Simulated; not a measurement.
How long does CCSD(T) take for C2H4FNSi?

C2H4FNSi (SMILES C[SiH]1N=C1F) has 9 atoms, and is taken here as neutral and with spin multiplicity 1. A run at the CCSD(T)/def2-TZVPP level (222 basis functions) took 3.1 min, on 2 threads of an Arm Neoverse V1. Every run below took under five minutes.

Neighbour distances include: Si–N 1.80 Å, Si–C 1.77 to 1.85 Å, C–F 1.32 Å, C–N 1.26 Å. Single points, run with an electronic-structure code. Each one ran with 2 threads of an Arm Neoverse V1.

Method     Basis                       Energy (hartree)  Correlation energy (hartree)  HOMO–LUMO gap (eV)  Dipole (D)  Wall time  Notes
LDA        def2-TZVPP (222 functions)  −519.81481        –                             4.45                –           1.8 s
BLYP-D4    def2-TZVPP (222 functions)  −522.73163        –                             4.54                –           3.0 s
B97M-V     def2-TZVPP (222 functions)  −522.65927        –                             5.09                –           13 s
r²SCAN-D4  def2-TZVPP (222 functions)  −522.63233        –                             5.00                3.42        7.0 s      also forces
HSE06-D4   def2-TZVPP (222 functions)  −522.38583        –                             5.95                –           4.7 s
PBE0-D4    def2-TZVPP (222 functions)  −522.40377        –                             6.73                –           4.3 s
ωB97X-V    def2-TZVPP (222 functions)  −522.65281        –                             11.14               –           11 s
PBE-QIDH   def2-TZVPP (222 functions)  −522.27733        –                             –                   –           9.0 s      9 frozen orbitals
MP2        def2-QZVPP (418 functions)  −521.92011        −0.95220                      –                   –           32 s       9 frozen orbitals
RPA@PBE    def2-TZVPP (222 functions)  −522.29931        −1.41316                      –                   –           8.0 s      9 frozen orbitals
CCSD(T)    def2-TZVPP (222 functions)  −521.89813        −0.94984                      –                   –           3.1 min    9 frozen orbitals

On like hardware and at like settings, PBE-QIDH/def2-TZVPP took about 5.0 times as long as LDA/def2-TZVPP, RPA@PBE/def2-TZVPP about 4.5 times and CCSD(T)/def2-TZVPP about 100 times. No ratio to LDA/def2-TZVPP is drawn for r²SCAN-D4/def2-TZVPP or MP2/def2-QZVPP, since the runs differ in settings.

The CCSD(T)/def2-TZVPP run was launched with:
    dft run in.yaml --threads 2 --pin off --events-out ev --progress --plain --max-ram 4352MiB

Each time is the wall time of a single run on a host shared with other jobs, which makes it rough. The program was a development build of December 2026, and later builds may differ in speed. Unless noted, its times include a search for a lower state from other starts. The results hold for the settings shown, and need not be converged.
